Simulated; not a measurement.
The cost of calculations on Ga2H4O2F2

Ga2H4O2F2 has 10 atoms, and is taken here as neutral and with spin multiplicity 1. A run at the CCSD(T)/def2-SVP level (140 basis functions) finished in 13 s, on 4 threads of an Intel Xeon 6975P-C (Granite Rapids). Every run below took under a minute.

Neighbour distances include: Ga–Ga 2.91 Å, Ga–F 1.76 Å, Ga–O 1.94 Å, Ga–H 1.54 Å. Single points, run with an electronic-structure code. Hardware for each run: 4 threads of an Intel Xeon 6975P-C (Granite Rapids).

Method     Basis                       Energy (hartree)  Correlation energy (hartree)  HOMO–LUMO gap (eV)  Dipole (D)  Wall time  Notes
BLYP-D4    def2-TZVPP (276 functions)  −4202.73499       –                             6.49                –           2.3 s
revPBE-D4  def2-TZVPP (276 functions)  −4202.23055       –                             6.63                –           1.8 s
B97M-V     def2-TZVPP (276 functions)  −4201.76912       –                             7.21                –           7.5 s
r²SCAN-D4  def2-TZVPP (276 functions)  −4202.45812       –                             7.41                1.92        3.9 s      also forces
BHLYP-D4   def2-TZVPP (276 functions)  −4202.44132       –                             11.30               –           3.7 s
HSE06-D4   def2-TZVPP (276 functions)  −4201.75393       –                             8.30                –           3.8 s
PBE0-D4    def2-TZVPP (276 functions)  −4201.77026       –                             9.08                –           4.1 s
PBE-QIDH   def2-TZVPP (276 functions)  −4201.06109       –                             –                   –           6.0 s      22 frozen orbitals
MP2        def2-TZVPP (276 functions)  −4199.26684       −1.45232                      –                   –           6.0 s      22 frozen orbitals
RPA@PBE    def2-TZVPP (276 functions)  −4199.88192       −2.18713                      –                   –           4.7 s      22 frozen orbitals
CCSD(T)    def2-SVP (140 functions)    −4198.08538       −1.21191                      –                   –           13 s       22 frozen orbitals

With matching settings and hardware, PBE-QIDH/def2-TZVPP took about 2.7 times as long as BLYP-D4/def2-TZVPP, MP2/def2-TZVPP about 2.7 times and RPA@PBE/def2-TZVPP about 2.1 times. No ratio to BLYP-D4/def2-TZVPP is drawn for r²SCAN-D4/def2-TZVPP or CCSD(T)/def2-SVP, since the runs differ in settings.

The CCSD(T)/def2-SVP run was launched with:
    dft run in.yaml --threads 4 --pin off --events-out ev --progress --plain --max-ram 11315MiB

Each time is the wall time of a single run on a shared host, where other jobs can slow it. The program was a development build of December 2026, and later builds may differ in speed. Unless noted, its times include a search for a lower state from other starts. Results belong to these settings; their convergence is not shown here.
